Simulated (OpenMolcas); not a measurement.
# Timings for CH4BN: PBE, TPSS and more

CH4BN (SMILES B1CN1) has 7 atoms, and is taken here as neutral and with spin multiplicity 3, which need not be its ground state. A run at the TPSS/def2-TZVP level (117 basis functions) needed 3.0 min in OpenMolcas, on 1 thread of an Intel Xeon Platinum 8259CL (Cascade Lake). Every run below took under five minutes.

Neighbour distances include: C–N 1.46 Å, B–N 1.34 Å, B–C 1.55 Å, N–H 1.00 Å. Single points, computed with OpenMolcas 26.06. Settings: def2-TZVP (117 functions); unrestricted. Each one ran with 1 thread of an Intel Xeon Platinum 8259CL (Cascade Lake).
- PBE: 2.1 min; energy −119.76482 hartree, dipole 4.35 D
- SVWN5: 2.0 min; energy −118.81461 hartree, dipole 4.35 D
- TPSS: 3.0 min; energy −119.95565 hartree, dipole 4.32 D
- HF: 34 s; energy −119.16118 hartree, dipole 4.40 D

With matching settings and hardware, TPSS took about 1.4 times as long as PBE.

The TPSS run was launched with `pymolcas mol.inp > mol.log`.

Times are wall-clock times, each measured once on a host shared with other jobs, which makes it rough. Results belong to these settings; their convergence is not shown here.
